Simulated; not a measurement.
# The cost of calculations on C6H5NO2

C6H5NO2 has 14 atoms, and is taken here with a charge of +1 and with spin multiplicity 2. A run at the CCSD(T)/def2-TZVPP level (349 basis functions) finished in 2.4 min, on one NVIDIA H100 GPU and 2 threads of an AMD EPYC 7R13 (Zen 3). Every run below took under five minutes.

Neighbour distances: N–O 1.21 Å, C–N 1.47 Å, C–C 1.38 to 1.39 Å, C–H 1.08 Å. Single points, computed with an electronic-structure code. Settings: unrestricted. Each run used one NVIDIA H100 GPU and 2 threads of an AMD EPYC 7R13 (Zen 3).

| Method | Basis | Energy (hartree) | Correlation energy (hartree) | Wall time | Notes |
| --- | --- | --- | --- | --- | --- |
| PBE-D4 | def2-TZVPP (349 functions) | −436.09055 | – | 37 s |  |
| r²SCAN-D4 | def2-TZVPP (349 functions) | −436.34324 | – | 27 s |  |
| B3LYP-D4 | def2-TZVPP (349 functions) | −436.58253 | – | 40 s |  |
| PBE0-D4 | def2-TZVPP (349 functions) | −436.07660 | – | 18 s |  |
| ωB97M-V | def2-TZVPP (349 functions) | −436.41167 | – | 30 s |  |
| B2PLYP | def2-TZVPP (349 functions) | −436.22069 | – | 30 s | 9 frozen orbitals |
| MP2 | def2-QZVPP (663 functions) | −435.65116 | −1.59602 | 46 s | 9 frozen orbitals |
| CCSD(T) | def2-TZVPP (349 functions) | −435.67111 | −1.63484 | 2.4 min | 9 frozen orbitals |

No ratio to PBE-D4/def2-TZVPP is drawn for the higher levels, because of different settings or searches for a lower state. ⟨S²⟩ of the unrestricted determinant reaches 1.49, against 0.75 for a pure spin state. A busy host probably lengthened several of these runs.

The CCSD(T)/def2-TZVPP run was launched with `dft run in.yaml --threads 2 --pin off --events-out ev --progress --plain --max-ram 32768MiB --backend cuda --devices 0, --max-vram 18GiB`.

Times are wall-clock times, each measured once on a host shared with other jobs, which makes it rough. Other jobs may have used the GPU too. The times of the program are those of a development build of December 2026. Unless noted, its times include a search for a lower state from other starts. Results belong to these settings; their convergence is not shown here.
